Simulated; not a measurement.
# Timings for CH4MoO3S: HF and r²SCAN

CH4MoO3S has 10 atoms, and is taken here as neutral and with spin multiplicity 1. A run at the r²SCAN-D4/def2-SVP level (125 basis functions) finished in 1.9 s, on 2 threads of an Intel Xeon 6975P-C (Granite Rapids). Every run below took under ten seconds.

Neighbour distances include: Mo–S 2.30 Å, Mo–O 1.64 to 1.87 Å, S–O 1.64 Å, C–O 1.39 Å. Single points, run with an electronic-structure code. Each run used 2 threads of an Intel Xeon 6975P-C (Granite Rapids).
- r²SCAN-D4 (def2-SVP, 125 functions; no search from other starts; core potential): 1.9 s; energy −732.19150 hartree, HOMO–LUMO gap 2.15 eV
- HF (STO-3G, 60 functions): 0.53 s; energy −4590.50352 hartree

No cost ratio is given, since the runs differ in settings.

The r²SCAN-D4/def2-SVP run was launched with `dft run input.yaml --threads 2 --pin off --max-ram 5220MiB --events-out events.jsonl --progress --plain --runs-dir runs`.

Times are wall-clock times, each measured once on a shared host, where other jobs can slow it. The program was a development build of December 2026, and later builds may differ in speed. Unless noted, its times include a search for a lower state from other starts. Results belong to these settings; their convergence is not shown here.
